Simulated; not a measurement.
CH16OSi9 at 10 levels of theory: results, times and hardware

CH16OSi9 has 27 atoms, and is taken here as neutral and with spin multiplicity 1. A run at the CCSD(T)/def2-TZVP level (444 basis functions) took 46 s, on one NVIDIA H100 GPU and 4 threads of an AMD EPYC 7R13 (Zen 3).

Neighbour distances include: Si–Si 2.32 to 2.37 Å, Si–O 1.94 Å, C–O 1.43 Å, Si–H 1.50 Å. Single points, run with an electronic-structure code. Each one ran with one NVIDIA H100 GPU and 4 threads of an AMD EPYC 7R13 (Zen 3).

Method     Basis                      Energy (hartree)  Dipole (D)  Wall time  Notes
LDA        def2-TZVPP                 −2717.15946       6.34        5.8 s      also forces
PBE-D4     def2-TZVPP                 −2727.11260       6.50        6.2 s      also forces
B97M-V     def2-TZVPP                 −2727.87844       6.91        6.8 s      also forces
r²SCAN-D4  def2-TZVPP                 −2728.26372       6.75        6.4 s      also forces
B3LYP-D4   def2-TZVPP                 −2728.78864       6.84        5.4 s      also forces
PBE0-D4    def2-TZVPP                 −2727.37258       6.80        5.7 s      also forces
ωB97M-V    def2-TZVPP                 −2728.27588       7.00        12 s       also forces
B2PLYP     def2-TZVPP                 −2727.33657       –           8.4 s
MP2        def2-TZVPP                 −2724.06997       –           6.0 s
CCSD(T)    def2-TZVP (444 functions)  −2724.23534       –           46 s

No ratio to PBE-D4/def2-TZVPP is drawn for the higher levels, because of different settings or a GPU on a shared host.

Each time is the wall time of a single run on a shared host, where other jobs can slow it. Other jobs may have used the GPU too. The times of the program are those of a development build of December 2026. Unless noted, its times include a search for a lower state from other starts. The results hold for the settings shown, and need not be converged.
